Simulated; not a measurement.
# The cost of calculations on Ga16Bi3As13

The system is a periodic cell of composition Ga16Bi3As13. A run at the HSE06 level (64 atoms, 1×1×1 k mesh) took 39 s, on one NVIDIA GB200 GPU and 8 threads of an Arm Neoverse V2. Every run below took under a minute.

Cell: 64 atoms, space group P1, edges of 11.563 Å, angles of 90°, 24.16 Å³ per atom. Single point with forces, populations and analysis of states, run with an electronic-structure code. Settings: plane waves to 420 eV with PAW; a 1×1×1 k mesh; no spin polarisation. HSE06 took 39 s on one NVIDIA GB200 GPU and 8 threads of an Arm Neoverse V2. Result: gap 0.55 eV, largest force 0.160 eV/Å.

Starting cell: 64 atoms, space group P1, edges of 11.578 Å, angles of 90°, 24.25 Å³ per atom. Relaxation of the atoms and part of the cell, run with an electronic-structure code. Further output: populations. Settings: plane waves to 420 eV with PAW; a 1×1×1 shifted k mesh; no spin polarisation; symmetry off. PBEsol took 6.9 s on one NVIDIA GB200 GPU and 8 threads of an Arm Neoverse V2. Result: relaxed volume 24.16 Å³/atom, gap 0.74 eV.

The HSE06 run was launched with `dft run in.yaml --threads 8 --pin off --max-ram 118750MiB --runs-dir r --events-out ev --progress --plain --backend cuda --devices 0, --max-vram 170GiB`.

Each time is the wall time of a single run on a host shared with other jobs, which makes it rough. Other jobs may have used the GPU too. The times of the program are those of a development build of December 2026. Gaps are read on the k mesh, which can miss the band edges. Results belong to these settings; their convergence is not shown here.
